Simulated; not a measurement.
BaAuO2: results and run times by method

The system is a crystal of composition BaAuO2. A run at the HSE06 level (8 atoms, 4×4×4 k mesh) took 2.4 min, on 4 threads of an Intel Xeon Platinum 8375C (Ice Lake). Every run below took under five minutes.

Cell: 8 atoms, space group C2/m, edges of 6.273, 6.273 and 3.869 Å, angles of 90.1°, 90.1° and 108.4°, 18.05 Å³ per atom. Single points with forces, stress and bands on a path, run with an electronic-structure code. Settings: no spin polarisation. Each one ran with 4 threads of an Intel Xeon Platinum 8375C (Ice Lake).

Method  Basis        k mesh  Gap (eV)  Pressure (GPa)  Largest force (eV/Å)  Wall time  Notes
PBE     PAW, 420 eV  4×4×6   1.26      2.6             0.226                 6.4 s      also fields on a grid
r²SCAN  PAW, 500 eV  4×4×6   1.58      0.0             0.001                 10 s       also fields on a grid
HSE06   PAW, 420 eV  4×4×4   2.74      −0.7            0.272                 2.4 min    also fields on a grid
PBE0    PAW, 420 eV  4×4×4   3.47      −0.8            0.281                 2.9 min

No ratio to PBE is drawn for r²SCAN, HSE06 or PBE0, since the runs differ in settings.

Starting cell: 8 atoms, space group C2/m, edges of 6.220, 6.220 and 3.836 Å, angles of 90.1°, 90.1° and 108.5°, 17.59 Å³ per atom. Relaxation of cell and atoms, run with an electronic-structure code. Settings: plane waves to 500 eV with PAW; a 4×4×6 k mesh; no spin polarisation. r²SCAN+rVV10 took 50 s on 4 threads of an Intel Xeon Platinum 8488C (Sapphire Rapids). Result: relaxed volume 17.73 Å³/atom, gap 1.55 eV.

The HSE06 run was launched with:
    dft run input.yaml --threads 4 --pin off --max-ram 5529MiB --backend cpu --events-out ev --progress --plain --runs-dir out

Times are wall-clock times, each measured once on a shared host, where other jobs can slow it. The program was a development build of December 2026, and later builds may differ in speed. Gaps are read on the k mesh, which can miss the band edges. The results hold for the settings shown, and need not be converged.
